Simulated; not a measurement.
# How long does HSE06 take for Y5Sc11O24?

The system is a periodic cell of composition Y5Sc11O24. A run at the HSE06 level (80 atoms, 1×1×1 shifted k mesh) needed 36 s, on one NVIDIA GB300 GPU and 8 threads of an Arm Neoverse V2. Every run below took under a minute.

Cell: 80 atoms, space group P1, edges of 10.015 Å, angles of 90°, 12.56 Å³ per atom. Single points with forces, populations and analysis of states, computed with an electronic-structure code. Settings: plane waves to 420 eV with PAW; a 1×1×1 shifted k mesh; no spin polarisation; symmetry off. Hardware for each run: one NVIDIA GB300 GPU and 8 threads of an Arm Neoverse V2.
- PBEsol (also stress): 3.8 s; gap 3.78 eV, largest force 5.247 eV/Å
- HSE06: 36 s; gap 5.51 eV, largest force 5.447 eV/Å

No cost ratio is given, since the runs differ in settings. From PBEsol to HSE06 the gap goes from 3.78 to 5.51 eV. The forces show that the atoms are well away from equilibrium.

The HSE06 run was launched with `dft run in.yaml --threads 8 --pin off --max-ram 118750MiB --runs-dir r --events-out ev --progress --plain --backend cuda --devices 0,`.

Each time is the wall time of a single run on a shared host, where other jobs can slow it. Other jobs may have used the GPU too. The program was a development build of December 2026, and later builds may differ in speed. Gaps are read on the k mesh, which can miss the band edges. The results hold for the settings shown, and need not be converged.
